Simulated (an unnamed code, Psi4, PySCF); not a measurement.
# C2Cl4: results and run times by method

C2Cl4 has 6 atoms, and is taken here as neutral and with spin multiplicity 1. A run at the CCSD(T)/cc-pV(Q+d)Z level (366 basis functions) took 2.2 min in the unnamed code, on one NVIDIA H100 GPU and 2 threads of an AMD EPYC 7R13 (Zen 3).

Neighbour distances: C–Cl 1.71 Å, C–C 1.35 Å. Single points, computed with the unnamed code.

| Method | Basis | Energy (hartree) | Correlation energy (hartree) | Wall time | Hardware | Notes |
| --- | --- | --- | --- | --- | --- | --- |
| PBE | cc-pV(Q+d)Z (366 functions) | −1916.27184 | – | 20 s | 1 × NVIDIA H100 + 2 threads, AMD EPYC 7R13 (Zen 3) | unrestricted |
| r²SCAN | cc-pV(Q+d)Z (366 functions) | −1916.94463 | – | 24 s | 1 × NVIDIA H100 + 2 threads, AMD EPYC 7R13 (Zen 3) | unrestricted |
| HF | cc-pV(Q+d)Z (366 functions) | −1913.80529 | – | 2.9 min | 1 thread, AMD EPYC 7R13 (Zen 3) | unrestricted |
| HSE06 | cc-pV(Q+d)Z (366 functions) | −1916.38057 | – | 19 s | 1 × NVIDIA H100 + 2 threads, AMD EPYC 7R13 (Zen 3) | unrestricted |
| PBE0 | cc-pV(Q+d)Z (366 functions) | −1916.41495 | – | 15 s | 1 × NVIDIA H100 + 2 threads, AMD EPYC 7R13 (Zen 3) | unrestricted |
| ωB97M-V | cc-pV(Q+d)Z (366 functions) | −1917.00032 | – | 17 s | 1 × NVIDIA H100 + 2 threads, AMD EPYC 7R13 (Zen 3) | unrestricted |
| B2PLYP | cc-pV(Q+d)Z (366 functions) | −1916.55378 | – | 19 s | 1 × NVIDIA H100 + 2 threads, AMD EPYC 7R13 (Zen 3) | 22 frozen orbitals; unrestricted |
| RPA@PBE | cc-pV(Q+d)Z (366 functions) | −1915.62920 | −1.89122 | 44 s | 1 × NVIDIA H100 + 2 threads, AMD EPYC 7R13 (Zen 3) | 22 frozen orbitals; unrestricted |
| MRCISD+Q(8,8) | STO-3G (46 functions) | −1893.24255 | – | 21 s | 1 thread, AMD EPYC 7R13 (Zen 3) | frozen core |
| CCSD(T) | cc-pV(Q+d)Z (366 functions) | −1915.08475 | −1.27946 | 2.2 min | 1 × NVIDIA H100 + 2 threads, AMD EPYC 7R13 (Zen 3) | 22 frozen orbitals; unrestricted |
| CCSDT(Q) | STO-3G (46 functions) | −1893.24282 | −0.19627 | 8.0 s | 1 thread, AMD EPYC 7R13 (Zen 3) | 22 frozen orbitals |

With matching settings and hardware, CCSDT(Q)/STO-3G took about 0.39 times as long as MRCISD+Q(8,8)/STO-3G. A ratio under one can come from fewer iterations or a quieter host. No ratio to MRCISD+Q(8,8)/STO-3G is drawn for CCSD(T)/cc-pV(Q+d)Z, since the runs differ in hardware and settings. A busy host probably lengthened several of these runs.

Another geometry was used too. Neighbour distances: C–Cl 1.70 Å, C–C 1.34 Å. Single points, run with Psi4 1.11. Settings: def2-SVP (100 functions).

| Method | Energy (hartree) | Correlation energy (hartree) | HOMO–LUMO gap (eV) | Hardware | Notes |
| --- | --- | --- | --- | --- | --- |
| revPBE | −1915.97570 | – | 4.33 | 1 thread, Intel Xeon Platinum 8175M (Skylake) | also forces |
| TPSS | −1916.42988 | – | 4.48 | 1 thread, Intel Xeon Platinum 8175M (Skylake) | also forces |
| HF | −1913.02596 | – | 12.82 | 1 thread, AMD EPYC 9R45 (Zen 5) |  |
| ωB97M-V | −1916.23249 | – | 10.61 | 1 thread, AMD EPYC 9R45 (Zen 5) |  |
| B2PLYP | −1915.66011 | – | – | 1 thread, AMD EPYC 9R45 (Zen 5) | 22 frozen orbitals; density fitting for correlation |
| MP2 | −1913.82904 | −0.80308 | – | 1 thread, AMD EPYC 9R45 (Zen 5) | 22 frozen orbitals |
| MP3 | −1913.86800 | −0.84204 | – | 1 thread, Intel Xeon Platinum 8175M (Skylake) | 22 frozen orbitals |
| CCSD(T) | −1913.90074 | −0.87479 | – | 1 thread, Intel Xeon Platinum 8259CL (Cascade Lake) | 22 frozen orbitals |

MP2 gives 92 % of the correlation energy of CCSD(T).

Another geometry was used too. Neighbour distances: C–Cl 1.71 Å, C–C 1.34 Å. Single points, computed with PySCF 2.14.0. Settings: def2-SVP (100 functions). Hardware for each run: 1 thread of an Arm Neoverse V1.

| Method | Energy (hartree) | Correlation energy (hartree) | HOMO–LUMO gap (eV) | Notes |
| --- | --- | --- | --- | --- |
| PBE | −1915.49482 | – | 4.32 |  |
| r²SCAN | −1916.17706 | – | 4.67 |  |
| PBE0 | −1915.64216 | – | 6.38 |  |
| B2PLYP | −1915.66073 | – | – | 22 frozen orbitals |
| CCSD(T) | −1913.90154 | −0.87523 | – | 22 frozen orbitals |

Neighbour distances at the start: C–Cl 1.72 Å, C–C 1.36 Å. Geometry optimisations, computed with the unnamed code.

| Method | Basis | Energy (hartree) | Wall time | Hardware |
| --- | --- | --- | --- | --- |
| LDA | def2-SVP (100 functions) | −1909.70761 | 5.6 s | 4 threads, Arm Neoverse N1 |
| r²SCAN-D4 | def2-TZVPP (230 functions) | −1916.89892 | 34 s | 4 threads, Intel Xeon Platinum 8259CL (Cascade Lake) |
| B3LYP-D4 | def2-TZVPP (230 functions) | −1917.12581 | 40 s | 4 threads, Intel Xeon Platinum 8259CL (Cascade Lake) |

No ratio to LDA/def2-SVP is drawn for r²SCAN-D4/def2-TZVPP or B3LYP-D4/def2-TZVPP, since the runs differ in hardware and settings.

The CCSD(T)/cc-pV(Q+d)Z run was launched with `dft run in.yaml --threads 2 --pin off --events-out ev --progress --plain --max-ram 24576MiB --backend cuda --devices 0, --max-vram 18GiB`.

Each time is the wall time of a single run on a shared host, where other jobs can slow it. Other jobs may have used the GPU too. The times of the unnamed code are those of a development build of December 2026. Unless noted, its times include a search for a lower state from other starts. The results hold for the settings shown, and need not be converged.
